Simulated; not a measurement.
# What r²SCAN and CCSD(T) cost for C4H7BO

C4H7BO (SMILES BC1=COCC1) has 13 atoms, and is taken here as neutral and with spin multiplicity 1. A run at the CCSD(T)/def2-SVP level (119 basis functions) took 23 s, on 2 threads of an Intel Xeon at 2.7 GHz. Every run below took under a minute.

Neighbour distances include: C–O 1.32 to 1.44 Å, C–C 1.36 to 1.54 Å, B–C 1.51 Å, C–H 1.09 to 1.10 Å. Single points, computed with an electronic-structure code. Hardware for each run: 2 threads of an Intel Xeon at 2.7 GHz.

| Method | Basis | Energy (hartree) | Correlation energy (hartree) | Wall time | Notes |
| --- | --- | --- | --- | --- | --- |
| MP2 | def2-TZVPP (284 functions) | −256.13607 | −0.98114 | 11 s | 6 frozen orbitals |
| CCSD(T) | def2-SVP (119 functions) | −255.74680 | −0.88080 | 23 s | 6 frozen orbitals |

No cost ratio is given, since the runs differ in settings.

Another geometry was used too. Neighbour distances include: C–O 1.34 to 1.43 Å, C–C 1.35 to 1.54 Å, B–C 1.52 Å, C–H 1.08 to 1.09 Å. Single point, run with an electronic-structure code. Settings: def2-SVP (119 functions); no search from other starts. r²SCAN-D4 took 3.3 s on 2 threads of an Intel Xeon at 2.7 GHz. Result: energy −256.32692 hartree.

The CCSD(T)/def2-SVP run was launched with `dft run input.yaml --threads 2 --pin off --max-ram 4350MiB --events-out events.jsonl --progress --plain --runs-dir runs`.

Times are wall-clock times, each measured once on a shared host, where other jobs can slow it. The program was a development build of December 2026, and later builds may differ in speed. Unless noted, its times include a search for a lower state from other starts. The results hold for the settings shown, and need not be converged.
